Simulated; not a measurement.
# C5H9BFP: results and run times by method

C5H9BFP (SMILES C=CB(F)C#CC.P) has 17 atoms, and is taken here as neutral and with spin multiplicity 1. A run at the r²SCAN-D4/def2-SVP level (161 basis functions) took 2.4 s, on 4 threads of an Arm Neoverse V1.

Neighbour distances include: B–F 1.34 Å, C–C 1.21 to 1.44 Å, B–C 1.51 to 1.56 Å, P–H 1.38 to 1.39 Å. No bond of normal length joins C5H6BF and PH3, which come within 2.66 Å. Single points, computed with an electronic-structure code. Hardware for each run: 4 threads of an Arm Neoverse V1.
- r²SCAN-D4 (def2-SVP, 161 functions; no search from other starts): 2.4 s; energy −661.40926 hartree
- HF (STO-3G, 53 functions): 0.22 s; energy −651.52841 hartree

No ratio is drawn from the two times, since the runs differ in settings.

The r²SCAN-D4/def2-SVP run was launched with `dft run input.yaml --threads 4 --pin off --max-ram 7830MiB --events-out events.jsonl --progress --plain --runs-dir runs`.

Each time is the wall time of a single run on a host shared with other jobs, which makes it rough. The times of the program are those of a development build of December 2026. Unless noted, its times include a search for a lower state from other starts. Results belong to these settings; their convergence is not shown here.
